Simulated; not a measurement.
What LDA and CCSD(T) cost for C4H6OS

C4H6OS (SMILES C=CC(=S)OC) has 12 atoms, and is taken here as neutral and with spin multiplicity 1. A run at the CCSD(T)/def2-TZVPP level (281 basis functions) took 5.0 min, on 4 threads of an Arm Neoverse V2. Every run below took under ten minutes.

Neighbour distances: C–S 1.64 Å, C–O 1.33 to 1.42 Å, C–C 1.33 to 1.46 Å, C–H 1.08 to 1.09 Å. Single points, computed with an electronic-structure code. Hardware for each run: 4 threads of an Arm Neoverse V2.

Method      Basis                       Energy (hartree)  Correlation energy (hartree)  HOMO–LUMO gap (eV)  Dipole (D)  Wall time  Notes
LDA         def2-TZVPP (281 functions)  −626.16571        –                             2.39                –           1.6 s
revPBE-D4   def2-TZVPP (281 functions)  −629.41305        –                             2.44                –           2.4 s
B97M-V      def2-TZVPP (281 functions)  −629.40267        –                             2.86                –           11 s
r²SCAN-D4   def2-TZVPP (281 functions)  −629.36444        –                             2.73                2.56        6.0 s      also forces
HSE06-D4    def2-TZVPP (281 functions)  −629.09630        –                             3.71                –           3.9 s
PBE0-D4     def2-TZVPP (281 functions)  −629.11645        –                             4.48                –           3.6 s
r²SCANh-D4  def2-TZVPP (281 functions)  −629.34923        –                             3.50                –           6.5 s
PBE-QIDH    def2-TZVPP (281 functions)  −628.98410        –                             –                   –           8.5 s      10 frozen orbitals
MP2         def2-QZVPP (535 functions)  −628.57504        −1.13081                      –                   –           33 s       10 frozen orbitals
RPA@PBE     def2-TZVPP (281 functions)  −629.06233        −1.70974                      –                   –           7.5 s      10 frozen orbitals
CCSD(T)     def2-TZVPP (281 functions)  −628.57224        −1.14949                      –                   –           5.0 min    10 frozen orbitals

With matching settings and hardware, PBE-QIDH/def2-TZVPP took about 5.3 times as long as LDA/def2-TZVPP, RPA@PBE/def2-TZVPP about 4.7 times and CCSD(T)/def2-TZVPP about 190 times. No ratio to LDA/def2-TZVPP is drawn for r²SCAN-D4/def2-TZVPP or MP2/def2-QZVPP, since the runs differ in settings.

The CCSD(T)/def2-TZVPP run was launched with:
    dft run in.yaml --threads 4 --pin off --events-out ev --progress --plain --max-ram 10444MiB

Times are wall-clock times, each measured once on a shared host, where other jobs can slow it. The times of the program are those of a development build of December 2026. Unless noted, its times include a search for a lower state from other starts. Results belong to these settings; their convergence is not shown here.
